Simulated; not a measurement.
# What PBE and r²SCANh cost for AlHCl3F

AlHCl3F has 6 atoms, and is taken here as neutral and with spin multiplicity 1. A geometry optimisation at the r²SCANh/6-31G* level (93 basis functions) took 22 s, on 2 threads of an Intel Xeon 6975P-C (Granite Rapids).

Neighbour distances at the start: Al–Cl 2.07 to 2.19 Å, F–H 0.93 Å. No bond of normal length joins AlCl3 and HF, which come within 2.57 Å. Geometry optimisation, computed with an electronic-structure code. Settings: 6-31G* (93 functions). r²SCANh took 22 s on 2 threads of an Intel Xeon 6975P-C (Granite Rapids). Result: energy −1723.46902 hartree, dipole 3.53 D.

Neighbour distances at the start: Al–Cl 2.11 to 2.20 Å, F–H 0.94 Å. No bond of normal length joins AlCl3 and HF, which come within 2.57 Å. Geometry optimisation, run with an electronic-structure code. Settings: cc-pVDZ (91 functions). PBE took 17 s on 2 threads of an Arm Neoverse V2. Result: energy −1722.91262 hartree, dipole 2.16 D.

The r²SCANh/6-31G* run was launched with `dft run input.yaml --threads 2 --pin off --max-ram 3072MiB --backend cpu --events-out ev --progress --plain --runs-dir out`.

Each time is the wall time of a single run on a host shared with other jobs, which makes it rough. The times of the program are those of a development build of December 2026. Unless noted, its times include a search for a lower state from other starts. Results belong to these settings; their convergence is not shown here.
